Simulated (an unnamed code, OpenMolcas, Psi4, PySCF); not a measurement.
# Timings for BBrF2: PBE, CCSD(T) and more

BBrF2 (SMILES FB(F)Br) has 4 atoms, and is taken here as neutral and with spin multiplicity 3, which need not be its ground state. A run at the CCSD(T)/aug-cc-pVDZ level (105 basis functions) finished in 2.9 min in the unnamed code, on 1 thread of an Arm Neoverse V1.

Neighbour distances: B–Br 1.90 Å, B–F 1.31 Å. Single points, computed with the unnamed code. Settings: aug-cc-pVDZ (105 functions); unrestricted. Each run used 1 thread of an Arm Neoverse V1.

| Method | Energy (hartree) | Correlation energy (hartree) | Wall time | Notes |
| --- | --- | --- | --- | --- |
| PBE | −2797.97773 | – | 74 s |  |
| revPBE | −2798.29209 | – | 77 s |  |
| r²SCAN | −2798.47174 | – | 3.2 min |  |
| HF | −2795.87457 | – | 44 s |  |
| B3LYP | −2798.61077 | – | 71 s |  |
| HSE06 | −2798.05746 | – | 3.5 min |  |
| PBE0 | −2798.06195 | – | 2.5 min |  |
| PBE-QIDH | −2797.62995 | – | 1.7 min | 12 frozen orbitals |
| MP2 | −2796.47373 | −0.59916 | 71 s | 12 frozen orbitals |
| RPA@PBE | −2796.75144 | −0.95467 | 1.7 min | 12 frozen orbitals |
| CCSD(T) | −2796.51047 | −0.63590 | 2.9 min | 12 frozen orbitals |

No ratio to PBE is drawn for the higher levels, because of different settings or searches for a lower state. MP2 gives 94 % of the correlation energy of CCSD(T).

The geometry is the same as above. Single points, computed with Psi4 1.11. Settings: aug-cc-pVDZ (105 functions); unrestricted.

| Method | Energy (hartree) | Correlation energy (hartree) | Dipole (D) | Notes |
| --- | --- | --- | --- | --- |
| PBE | −2797.97773 | – | 3.02 | also forces |
| r²SCAN | −2798.47192 | – | 3.43 |  |
| HF | −2795.87160 | – | 4.76 | also forces |
| B3LYP | −2798.61077 | – | 3.90 | also forces |
| B2PLYP | −2797.99148 | – | – | 12 frozen orbitals; density fitting for correlation |
| MP2 | −2796.47246 | −0.60086 | – | 12 frozen orbitals |
| MP3 | −2796.48406 | −0.61246 | – | 12 frozen orbitals |

No ratio to PBE is drawn for the higher levels, since the runs differ in hardware or settings.

The geometry is the same as above. Single points, computed with PySCF 2.14.0. Settings: aug-cc-pVDZ (105 functions); unrestricted. Each run used 1 thread of an Arm Neoverse V1.

| Method | Energy (hartree) | Dipole (D) | Notes |
| --- | --- | --- | --- |
| PBE | −2797.97773 | 3.02 |  |
| r²SCAN | −2798.47174 | 3.43 |  |
| B3LYP | −2798.61077 | 3.90 |  |
| B2PLYP | −2797.98215 | – | 12 frozen orbitals |

The geometry is the same as above. Single points, run with OpenMolcas 26.06. Settings: aug-cc-pVDZ (105 functions); unrestricted. Hardware for each run: 1 thread of an Arm Neoverse V1.

| Method | Energy (hartree) | Dipole (D) |
| --- | --- | --- |
| PBE | −2797.97772 | 3.02 |
| r²SCAN | −2798.47181 | 3.43 |
| HF | −2795.87160 | 4.76 |
| PBE0 | −2798.06194 | 4.03 |

The CCSD(T) run was launched with `dft run job.yaml --threads 1 --pin off --max-ram 3480MiB --events-out events.jsonl --progress --plain --runs-dir runs`.

Times are wall-clock times, each measured once on a host shared with other jobs, which makes it rough. The times of the unnamed code are those of a development build of December 2026. Unless noted, its times include a search for a lower state from other starts. Results belong to these settings; their convergence is not shown here.
